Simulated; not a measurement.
# AlSnSiNH2 at 2 levels of theory: results, times and hardware

AlSnSiNH2 has 6 atoms, and is taken here as neutral and with spin multiplicity 1. A run at the r²SCAN-D4/def2-SVP level (86 basis functions) needed 5.4 s, on 1 thread of an AMD EPYC (Zen 3).

Neighbour distances: Al–Sn 2.54 Å, Si–N 1.62 Å, Al–N 1.77 Å, Sn–H 1.82 Å. Single points, computed with an electronic-structure code. Hardware for each run: 1 thread of an AMD EPYC (Zen 3).

| Method | Basis | Energy (hartree) | HOMO–LUMO gap (eV) | Wall time | Notes |
| --- | --- | --- | --- | --- | --- |
| r²SCAN-D4 | def2-SVP (86 functions) | −801.94828 | 2.56 | 5.4 s | no search from other starts; core potential |
| HF | STO-3G (52 functions) | −6542.73461 | – | 2.0 s |  |

No cost ratio is given, since the runs differ in settings.

The r²SCAN-D4/def2-SVP run was launched with `dft run input.yaml --threads 1 --pin off --max-ram 2610MiB --events-out events.jsonl --progress --plain --runs-dir runs`.

Times are wall-clock times, each measured once on a shared host, where other jobs can slow it. The program was a development build of December 2026, and later builds may differ in speed. Unless noted, its times include a search for a lower state from other starts. Results belong to these settings; their convergence is not shown here.
